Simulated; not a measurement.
# Timings for ZnGeNH4: HF and r²SCAN

ZnGeNH4 has 7 atoms, and is taken here with a charge of +1 and with spin multiplicity 1. A run at the r²SCAN-D4/def2-SVP level (97 basis functions) finished in 1.9 s, on 2 threads of an Arm Neoverse V1. Every run below took under ten seconds.

Neighbour distances: Zn–Ge 2.60 Å, Ge–N 1.77 Å, N–H 1.02 Å. No bond of normal length joins ZnGeNH2, H and H, which come within 0.84 Å. Single points, computed with an electronic-structure code. Hardware for each run: 2 threads of an Arm Neoverse V1.
- r²SCAN-D4 (def2-SVP, 97 functions; no search from other starts): 1.9 s; energy −3912.65498 hartree
- HF (STO-3G, 45 functions): 1.3 s; energy −3864.86618 hartree

No cost ratio is given, since the runs differ in settings.

The r²SCAN-D4/def2-SVP run was launched with `dft run input.yaml --threads 2 --pin off --max-ram 4350MiB --events-out events.jsonl --progress --plain --runs-dir runs`.

Each time is the wall time of a single run on a host shared with other jobs, which makes it rough. The times of the program are those of a development build of December 2026. Unless noted, its times include a search for a lower state from other starts. Results belong to these settings; their convergence is not shown here.
